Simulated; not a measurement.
# What PBE and HSE06 cost for B18AsN17

The system is a supercell of composition B18AsN17 with a charge of +1 per cell. A run at the HSE06 level (36 atoms, 1×1×1 shifted k mesh) took 33 s, on 8 threads of an AMD EPYC 7R43 (Zen 3), building on an earlier run. Every run below took under a minute.

Cell: 36 atoms, edges of 7.465, 7.465 and 6.495 Å, angles of 90°, 90° and 120°, 8.71 Å³ per atom. Single points with forces, computed with an electronic-structure code. Settings: a 1×1×1 shifted k mesh; spin-polarised; total moment held.
- PBE (plane waves to 550 eV with PAW (an earlier set)): 4.3 s on 8 threads of an AMD EPYC 7R43 (Zen 3); gap 0.45 eV, largest force 0.021 eV/Å, net moment 1.00 μB
- r²SCAN (plane waves to 500 eV with PAW (an earlier set)): 6.7 s on 8 threads of an AMD EPYC 7R43 (Zen 3); gap 0.81 eV, largest force 0.299 eV/Å, net moment 1.00 μB
- HSE06 (plane waves to 420 eV with PAW (an earlier set); started from an earlier run; also populations, field gradients and analysis of states): 33 s on 8 threads of an AMD EPYC 7R43 (Zen 3); gap 1.51 eV, largest force 0.379 eV/Å, net moment 1.00 μB
- HSE06 (plane waves to 420 eV with PAW (an earlier set); started from an earlier run; also populations, field gradients and analysis of states): 22 s on one NVIDIA H100 GPU and 2 threads of an AMD EPYC 7R13 (Zen 3); gap 1.51 eV, largest force 0.379 eV/Å, net moment 1.00 μB

No ratio to PBE is drawn for r²SCAN, HSE06 (CPU) or HSE06 (GPU), since the runs differ in hardware or settings.

The HSE06 (CPU) run was launched with `dft run input.yaml --threads 8 --pin off --max-ram 18841MiB --backend cpu --events-out ev --progress --plain --runs-dir out`.

Each time is the wall time of a single run on a host shared with other jobs, which makes it rough. Other jobs may have used the GPU too. The times of the program are those of a development build of December 2026. With spin, its times can include a search for a lower state. Gaps lie between the cell's highest filled and lowest empty level on the k mesh. The 1×1×1 mesh is coarse, and a denser one would cost more. Results belong to these settings; their convergence is not shown here.
